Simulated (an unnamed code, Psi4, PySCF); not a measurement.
# What PBE and CCSD(T) cost for SF2

SF2 (SMILES FSF) has 3 atoms, and is taken here as neutral and with spin multiplicity 1. A run at the CCSD(T)/cc-pVQZ level (169 basis functions) finished in 14 s in the unnamed code, on 1 thread of an Arm Neoverse V1.

Neighbour distances: S–F 1.59 Å. Single points, run with the unnamed code.

| Method | Basis | Energy (hartree) | Correlation energy (hartree) | HOMO–LUMO gap (eV) | Wall time | Hardware | Notes |
| --- | --- | --- | --- | --- | --- | --- | --- |
| BLYP | def2-TZVP (99 functions) | −597.92671 | – | 2.93 | 3.9 s | 1 thread, Arm Neoverse V1 |  |
| revPBE | def2-TZVP (99 functions) | −597.79372 | – | 2.95 | 3.9 s | 1 thread, Arm Neoverse V1 |  |
| r²SCAN | def2-TZVP (99 functions) | −597.81958 | – | 3.42 | 7.5 s | 1 thread, Arm Neoverse V1 |  |
| HF | def2-TZVP (99 functions) | −596.44962 | – | 13.26 | 2.2 s | 1 thread, Arm Neoverse V1 |  |
| B3LYP | def2-TZVP (99 functions) | −597.94694 | – | 5.01 | 4.8 s | 1 thread, Arm Neoverse V1 |  |
| PBE0 | def2-TZVP (99 functions) | −597.60095 | – | 5.52 | 4.8 s | 1 thread, Arm Neoverse V1 |  |
| ωB97M-V | def2-TZVP (99 functions) | −597.86689 | – | 10.13 | 31 s | 1 thread, Arm Neoverse V1 |  |
| B2PLYP | def2-TZVP (99 functions) | −597.69906 | – | – | 6.9 s | 1 thread, Arm Neoverse V1 | 7 frozen orbitals |
| MP2 | def2-TZVP (99 functions) | −597.11706 | −0.66744 | – | 2.6 s | 1 thread, Arm Neoverse V1 | 7 frozen orbitals |
| RPA@PBE | def2-TZVP (99 functions) | −597.42846 | −1.02678 | – | 7.2 s | 1 thread, Arm Neoverse V1 | 7 frozen orbitals |
| CCSD(T) | def2-TZVP (99 functions) | −597.15501 | −0.70539 | – | 12 s | 1 thread, Arm Neoverse V1 | 7 frozen orbitals |
| CCSD(T) | cc-pVQZ (169 functions) | −597.23771 | −0.77307 | – | 14 s | 1 thread, Arm Neoverse V1 | 7 frozen orbitals |
| CCSDT | STO-3G (19 functions) | −589.24697 | −0.07810 | – | 0.28 s | 1 thread, Arm Neoverse V2 | 7 frozen orbitals |
| CCSDT(Q) | STO-3G (19 functions) | −589.24704 | −0.07817 | – | 0.50 s | 1 thread, Arm Neoverse V2 | 7 frozen orbitals |
| CCSDTQ | STO-3G (19 functions) | −589.24704 | −0.07817 | – | 14 s | 1 thread, Arm Neoverse V2 | 7 frozen orbitals |
| full CI | STO-3G (19 functions) | −589.24704 | – | – | 0.78 s | 1 thread, Arm Neoverse V2 | 7 frozen orbitals |

With matching settings and hardware, B2PLYP/def2-TZVP took about 1.8 times as long as BLYP/def2-TZVP, MP2/def2-TZVP about 0.66 times and RPA@PBE/def2-TZVP about 1.8 times. A ratio under one can come from fewer iterations or a quieter host. No ratio to BLYP/def2-TZVP is drawn for some of the others, because of different hardware or settings or possibly different loads on the hosts. MP2/def2-TZVP gives 95 % of the correlation energy of CCSD(T)/def2-TZVP.

The geometry is the same as above. Single points, run with PySCF 2.14.0.

| Method | Basis | Energy (hartree) | Correlation energy (hartree) | HOMO–LUMO gap (eV) | Dipole (D) | Hardware | Notes |
| --- | --- | --- | --- | --- | --- | --- | --- |
| PBE | def2-TZVP (99 functions) | −597.58069 | – | 2.90 | 0.90 | 1 thread, Arm Neoverse V1 |  |
| r²SCAN | def2-TZVP (99 functions) | −597.81958 | – | 3.42 | 0.93 | 1 thread, Arm Neoverse V1 |  |
| PBE0 | def2-TZVP (99 functions) | −597.60095 | – | 5.52 | 1.06 | 1 thread, Arm Neoverse V1 |  |
| B2PLYP | def2-TZVP (99 functions) | −597.69906 | – | – | – | 1 thread, Arm Neoverse V1 | 7 frozen orbitals |
| G₀W₀@B3LYP | x2c-TZVPall (99 functions) | – | – | 10.99 | – | 1 thread, Arm Neoverse V2 | sfX2C |
| CCSD(T) | def2-TZVP (99 functions) | −597.15501 | −0.70539 | – | – | 1 thread, Arm Neoverse V1 | 7 frozen orbitals |

The GW gap is that between quasiparticle levels.

Neighbour distances at the start: S–F 1.59 Å. Geometry optimisations, computed with the unnamed code.

| Method | Basis | Energy (hartree) | Correlation energy (hartree) | Dipole (D) | Wall time | Hardware | Notes |
| --- | --- | --- | --- | --- | --- | --- | --- |
| PBE-D4 | def2-TZVPP (104 functions) | −597.58310 | – | 1.05 | 8.3 s | 2 threads, Arm Neoverse N1 |  |
| r²SCAN-D4 | def2-TZVPP (104 functions) | −597.82022 | – | 0.99 | 13 s | 2 threads, Arm Neoverse N1 |  |
| B3LYP-D4 | def2-TZVPP (104 functions) | −597.94936 | – | 1.20 | 8.8 s | 2 threads, Arm Neoverse N1 |  |
| B2PLYP | def2-TZVPP (104 functions) | −597.70011 | – | – | 27 s | 2 threads, Arm Neoverse N1 | 7 frozen orbitals |
| MP2 | def2-TZVPP (104 functions) | −597.11996 | −0.67035 | – | 6.5 s | 2 threads, Arm Neoverse V1 | 7 frozen orbitals |
| CCSD(T) | cc-pV(T+d)Z | −597.15441 | −0.71132 | – | 75 s | 4 threads, Intel Xeon at 2.7 GHz | 7 frozen orbitals |

No ratio to PBE-D4/def2-TZVPP is drawn for the higher levels, because of different hardware or settings or possibly different numbers of steps.

Neighbour distances: S–F 1.59 Å. Single points, run with Psi4 1.11. Settings: def2-TZVP (99 functions). Each one ran with 1 thread of an Intel Xeon at 2.5 GHz (Skylake/Cascade Lake).

| Method | Energy (hartree) | Correlation energy (hartree) | HOMO–LUMO gap (eV) | Dipole (D) | Notes |
| --- | --- | --- | --- | --- | --- |
| PBE | −597.58069 | – | 2.90 | 0.90 |  |
| r²SCAN | −597.81960 | – | 3.42 | 0.93 | also forces |
| HF | −596.44962 | – | 13.26 | 1.42 | also forces |
| PBE0 | −597.60095 | – | 5.52 | 1.06 |  |
| B2PLYP | −597.69908 | – | – | – | 7 frozen orbitals; density fitting for correlation |
| MP2 | −597.11706 | −0.66744 | – | – | 7 frozen orbitals |
| MP3 | −597.12297 | −0.67335 | – | – | 7 frozen orbitals |
| CCSD(T) | −597.15501 | −0.70539 | – | – | 7 frozen orbitals |

MP2 gives 95 % of the correlation energy of CCSD(T).

The CCSD(T)/cc-pVQZ run was launched with `dft run job.yaml --threads 1 --pin off --max-ram 3480MiB --events-out events.jsonl --progress --plain --runs-dir runs`.

Times are wall-clock times, each measured once on a host shared with other jobs, which makes it rough. The times of the unnamed code are those of a development build of December 2026. Unless noted, its times include a search for a lower state from other starts. The results hold for the settings shown, and need not be converged.
